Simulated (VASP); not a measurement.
# What PBE and r²SCAN cost for Ag2In

The system is a crystal of composition Ag2In. A run at the r²SCAN level (6 atoms, 9×9×6 k mesh) finished in 15 min in VASP, with 1 MPI rank on an Intel Xeon.

Cell: 6 atoms, space group P6_3/mmc, edges of 4.559, 4.559 and 5.556 Å, angles of 90°, 90° and 60°, 16.67 Å³ per atom. Single points with forces and stress, computed with VASP 6.6.1. Settings: plane waves to 500 eV with PAW (Ag, In_d); no spin polarisation. Each run used 1 MPI rank on an Intel Xeon.

| Method | k mesh | Gap (eV) | Pressure (GPa) | Wall time | Notes |
| --- | --- | --- | --- | --- | --- |
| LDA | 8×8×4 | none | 8.8 | 2.1 min |  |
| PBE | 5×5×3 | none | 20.3 | 60 s | also fields on a grid |

No cost ratio is given, since the runs differ in settings.

Another cell: 6 atoms, space group P6_3/mmc, edges of 4.603, 4.603 and 5.609 Å, angles of 90°, 90° and 60°, 17.16 Å³ per atom. Single point with forces, stress and fields on a grid, computed with VASP 6.6.1. Settings: plane waves to 550 eV with PAW (Ag, In_d); a 9×9×6 k mesh; no spin polarisation. r²SCAN took 15 min with 1 MPI rank on an Intel Xeon. Result: no gap, pressure 12.4 GPa.

The time of r²SCAN includes a first step with PBE, which took 3.6 min.

Each step of the r²SCAN run was launched with `mpirun -np 1 vasp_std > vasp.out`.

Each time is the wall time of a single run on a host shared with other jobs, which makes it rough. The results hold for the settings shown, and need not be converged.
